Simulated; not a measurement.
# How long does CCSD(T) take for Al2N2H6Cl2?

Al2N2H6Cl2 has 12 atoms, and is taken here as neutral and with spin multiplicity 1. A run at the CCSD(T)/def2-SVP level (130 basis functions) finished in 19 s, on 2 threads of an Arm Neoverse V2. Every run below took under a minute.

Neighbour distances include: Al–Cl 2.12 Å, Al–Al 2.81 Å, Al–N 1.93 to 1.98 Å, Al–H 1.59 Å. Single points, computed with an electronic-structure code. Each one ran with 2 threads of an Arm Neoverse V2.
- MP2 (def2-TZVPP, 314 functions; 22 frozen orbitals): 13 s; energy −1516.61680 hartree, correlation energy −0.97768 hartree
- CCSD(T) (def2-SVP, 130 functions; 22 frozen orbitals): 19 s; energy −1515.85032 hartree, correlation energy −0.82503 hartree

No ratio is drawn from the two times, since the runs differ in settings.

Another geometry was used too. Neighbour distances include: Al–Cl 2.03 Å, Al–Al 2.80 Å, Al–N 1.96 to 1.99 Å, Al–H 1.55 Å. Single point, run with an electronic-structure code. Settings: def2-SVP (130 functions); no search from other starts. r²SCAN-D4 took 3.6 s on 2 threads of an Arm Neoverse V2. Result: energy −1517.98404 hartree, HOMO–LUMO gap 7.22 eV.

The CCSD(T)/def2-SVP run was launched with `dft run input.yaml --threads 2 --pin off --max-ram 6090MiB --events-out events.jsonl --progress --plain --runs-dir runs`.

Each time is the wall time of a single run on a shared host, where other jobs can slow it. The program was a development build of December 2026, and later builds may differ in speed. Unless noted, its times include a search for a lower state from other starts. Results belong to these settings; their convergence is not shown here.
